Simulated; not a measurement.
# Timings for SiH3SF3: PBE, CCSD(T) and more

SiH3SF3 has 8 atoms, and is taken here as neutral and with spin multiplicity 1. A run at the CCSD(T)/def2-TZVPP level (219 basis functions) needed 1.9 min, on 4 threads of an Arm Neoverse V2. Every run below took under five minutes.

Neighbour distances: Si–S 2.37 Å, Si–F 1.59 to 1.87 Å, S–H 1.35 to 1.58 Å, Si–H 1.48 Å. The geometry comes from a search for a transition state. Single points, run with an electronic-structure code. Each one ran with 4 threads of an Arm Neoverse V2.

| Method | Basis | Energy (hartree) | Correlation energy (hartree) | HOMO–LUMO gap (eV) | Wall time | Notes |
| --- | --- | --- | --- | --- | --- | --- |
| LDA | def2-TZVPP (219 functions) | −984.88094 | – | – | 1.1 s |  |
| PBE-D4 | def2-TZVPP (219 functions) | −988.71490 | – | – | 1.9 s |  |
| B97M-V | def2-TZVPP (219 functions) | −989.02496 | – | – | 7.5 s |  |
| r²SCAN-D4 | def2-TZVPP (219 functions) | −989.14405 | – | – | 3.9 s |  |
| HF | STO-3G (36 functions) | −974.58742 | – | – | 0.10 s |  |
| B3LYP-D4 | def2-TZVPP (219 functions) | −989.35964 | – | – | 2.5 s |  |
| PBE0-D4 | def2-TZVPP (219 functions) | −988.76889 | – | 8.38 | 2.8 s |  |
| ωB97M-V | def2-TZVPP (219 functions) | −989.19458 | – | – | 7.5 s |  |
| B2PLYP | def2-TZVPP (219 functions) | −988.90786 | – | – | 4.7 s | 13 frozen orbitals |
| MP2 | def2-QZVPP (401 functions) | −988.02462 | −1.19270 | – | 16 s | 13 frozen orbitals |
| RPA@PBE | def2-TZVPP (219 functions) | −988.40960 | −1.68788 | – | 4.2 s | 13 frozen orbitals |
| CCSD(T) | def2-TZVPP (219 functions) | −987.94822 | −1.15149 | – | 1.9 min | 13 frozen orbitals |

At the same numerical settings on the same kind of machine, B2PLYP/def2-TZVPP took about 2.5 times as long as PBE-D4/def2-TZVPP, RPA@PBE/def2-TZVPP about 2.2 times and CCSD(T)/def2-TZVPP about 62 times. No ratio to PBE-D4/def2-TZVPP is drawn for MP2/def2-QZVPP, since the runs differ in settings.

The CCSD(T)/def2-TZVPP run was launched with `dft run in.yaml --threads 4 --pin off --events-out ev --progress --plain --max-ram 9574MiB`.

Times are wall-clock times, each measured once on a host shared with other jobs, which makes it rough. The times of the program are those of a development build of December 2026. Unless noted, its times include a search for a lower state from other starts. The results hold for the settings shown, and need not be converged.
